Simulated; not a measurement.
# The cost of calculations on BSnSiH2O

BSnSiH2O (SMILES [BH]1O[Si]=[SnH]1) has 6 atoms, and is taken here as neutral and with spin multiplicity 2. A run at the r²SCAN-D4/def2-SVP level (82 basis functions) finished in 8.7 s, on 1 thread of an Arm Neoverse V2. Every run below took under ten seconds.

Neighbour distances include: Sn–Si 2.69 Å, B–Sn 2.34 Å, Si–O 1.64 Å, B–O 1.34 Å. Single points, computed with an electronic-structure code. Settings: unrestricted. Each run used 1 thread of an Arm Neoverse V2.

| Method | Basis | Energy (hartree) | Wall time | Notes |
| --- | --- | --- | --- | --- |
| r²SCAN-D4 | def2-SVP (82 functions) | −604.85816 | 8.7 s | no search from other starts; core potential |
| HF | STO-3G (48 functions) | −6348.23146 | 4.2 s |  |

No cost ratio is given, since the runs differ in settings.

The r²SCAN-D4/def2-SVP run was launched with `dft run input.yaml --threads 1 --pin off --max-ram 2610MiB --events-out events.jsonl --progress --plain --runs-dir runs`.

Each time is the wall time of a single run on a shared host, where other jobs can slow it. The program was a development build of December 2026, and later builds may differ in speed. Unless noted, its times include a search for a lower state from other starts. Results belong to these settings; their convergence is not shown here.
